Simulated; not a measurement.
The cost of calculations on As7P

As7P has 8 atoms, and is taken here as neutral and with spin multiplicity 3, which need not be its ground state. A run at the B3LYP-D3(BJ)-ATM/def2-SVP level (242 basis functions) finished in 73 s, on 4 threads of an Intel Xeon Platinum 8581C (Emerald Rapids). Every run below took under five minutes.

Neighbour distances: As–As 2.30 to 2.49 Å, As–P 2.33 to 2.37 Å. Single points, run with an electronic-structure code. Settings: def2-SVP (242 functions); unrestricted. Hardware for each run: 4 threads of an Intel Xeon Platinum 8581C (Emerald Rapids).

Method            Energy (hartree)  Dipole (D)  Wall time  Notes
PBE-D4            −15988.15464      –           8.5 s      no search from other starts; started from an earlier run
r²SCAN-D4         −15990.56439      –           19 s       no search from other starts; started from an earlier run
B3LYP-D3(BJ)-ATM  −15990.92293      0.86        73 s       density fitting; also forces
PBE0-D4           −15988.60430      –           27 s       no search from other starts

No ratio to PBE-D4 is drawn for r²SCAN-D4, B3LYP-D3(BJ)-ATM or PBE0-D4, because of different settings or a start from an earlier run.

The B3LYP-D3(BJ)-ATM run was launched with:
    dft run in.yaml --threads 4 --pin off --events-out ev --progress --plain --max-ram 6963MiB

Each time is the wall time of a single run on a shared host, where other jobs can slow it. The program was a development build of December 2026, and later builds may differ in speed. Unless noted, its times include a search for a lower state from other starts. The results hold for the settings shown, and need not be converged.
